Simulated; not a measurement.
# C4H6N2S: results and run times by method

C4H6N2S (SMILES CSc1ncc[nH]1) has 13 atoms, and is taken here as neutral and with spin multiplicity 1. A run at the CCSD(T)/def2-SVP level (132 basis functions) needed 17 s, on 4 threads of an Arm Neoverse V1. Every run below took under a minute.

Neighbour distances include: C–S 1.76 to 1.81 Å, C–N 1.32 to 1.38 Å, C–C 1.38 Å, N–H 1.01 Å. Single points, run with an electronic-structure code. Hardware for each run: 4 threads of an Arm Neoverse V1.
- MP2 (def2-TZVPP, 312 functions; 11 frozen orbitals): 6.9 s; energy −662.71807 hartree, correlation energy −1.22735 hartree
- CCSD(T) (def2-SVP, 132 functions; 11 frozen orbitals): 17 s; energy −662.13273 hartree, correlation energy −1.07892 hartree

No ratio is drawn from the two times, since the runs differ in settings.

Another geometry was used too. Neighbour distances include: C–S 1.74 to 1.81 Å, C–N 1.31 to 1.37 Å, C–C 1.36 Å, N–H 1.01 Å. Single point, run with an electronic-structure code. Settings: def2-SVP (132 functions); no search from other starts. r²SCAN-D4 took 1.7 s on 4 threads of an Arm Neoverse V1. Result: energy −663.23024 hartree.

The CCSD(T)/def2-SVP run was launched with `dft run input.yaml --threads 4 --pin off --max-ram 7830MiB --events-out events.jsonl --progress --plain --runs-dir runs`.

Each time is the wall time of a single run on a host shared with other jobs, which makes it rough. The times of the program are those of a development build of December 2026. Unless noted, its times include a search for a lower state from other starts. The results hold for the settings shown, and need not be converged.
